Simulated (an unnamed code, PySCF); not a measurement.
# The cost of calculations on C5H6FGa

C5H6FGa (SMILES C#[C][GaH][CH2]C(=C)F) has 13 atoms, and is taken here as neutral and with spin multiplicity 1. A run at the CCSD(T)/def2-SVP level (146 basis functions) took 28 s in the unnamed code, on 4 threads of an Arm Neoverse V2.

Neighbour distances include: Ga–C 1.96 to 2.06 Å, C–F 1.42 Å, C–C 1.21 to 1.47 Å, Ga–H 1.56 Å. TDDFT calculations with polarisability, computed with PySCF 2.14.0 (with in-house routines). Settings: def2-SVPD (209 functions); density fitting. Each one ran with 1 thread of an Arm Neoverse V2.
- PW91 (1 singlet): lowest singlet excitation 4.25 eV, HOMO–LUMO gap 4.17 eV
- PBE0 (6 singlets and 2 triplets; also fields on a grid): lowest singlet excitation 4.93 eV, HOMO–LUMO gap 6.15 eV

Another geometry was used too. Neighbour distances include: Ga–C 1.92 to 2.00 Å, C–F 1.37 Å, C–C 1.22 to 1.48 Å, Ga–H 1.56 Å. Single points, computed with the unnamed code. Each run used 4 threads of an Arm Neoverse V2.
- MP2 (def2-TZVPP, 318 functions; 15 frozen orbitals): 7.2 s; energy −2216.81342 hartree, correlation energy −1.26281 hartree
- CCSD(T) (def2-SVP, 146 functions; 15 frozen orbitals): 28 s; energy −2216.08257 hartree, correlation energy −1.12188 hartree

No cost ratio is given, since the runs differ in settings.

Neighbour distances include: Ga–C 1.96 to 2.06 Å, C–F 1.42 Å, C–C 1.21 to 1.47 Å, Ga–H 1.56 Å. Single point, run with the unnamed code. Settings: def2-SVP (146 functions); no search from other starts. r²SCAN-D4 took 1.8 s on 4 threads of an Arm Neoverse V2. Result: energy −2218.10252 hartree.

The CCSD(T)/def2-SVP run was launched with `dft run input.yaml --threads 4 --pin off --max-ram 7830MiB --events-out events.jsonl --progress --plain --runs-dir runs`.

Times are wall-clock times, each measured once on a host shared with other jobs, which makes it rough. The times of the unnamed code are those of a development build of December 2026. Unless noted, its times include a search for a lower state from other starts. Results belong to these settings; their convergence is not shown here.
